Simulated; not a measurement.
# What HF and r²SCAN cost for C5H4F3O

C5H4F3O (SMILES FC(F)(F)CO[c+]1cc1) has 13 atoms, and is taken here with a charge of +1 and with spin multiplicity 1. A run at the r²SCAN-D4/def2-SVP level (146 basis functions) needed 2.2 s, on 4 threads of an Arm Neoverse V1. Every run below took under ten seconds.

Neighbour distances: C–F 1.32 to 1.34 Å, C–O 1.25 to 1.44 Å, C–C 1.36 to 1.54 Å, C–H 1.07 to 1.10 Å. Single points, run with an electronic-structure code. Each one ran with 4 threads of an Arm Neoverse V1.

| Method | Basis | Energy (hartree) | Wall time | Notes |
| --- | --- | --- | --- | --- |
| r²SCAN-D4 | def2-SVP (146 functions) | −566.61967 | 2.2 s | no search from other starts |
| HF | STO-3G (49 functions) | −557.01017 | 0.22 s |  |

No ratio is drawn from the two times, since the runs differ in settings.

The r²SCAN-D4/def2-SVP run was launched with `dft run input.yaml --threads 4 --pin off --max-ram 7830MiB --events-out events.jsonl --progress --plain --runs-dir runs`.

Times are wall-clock times, each measured once on a shared host, where other jobs can slow it. The times of the program are those of a development build of December 2026. Unless noted, its times include a search for a lower state from other starts. Results belong to these settings; their convergence is not shown here.
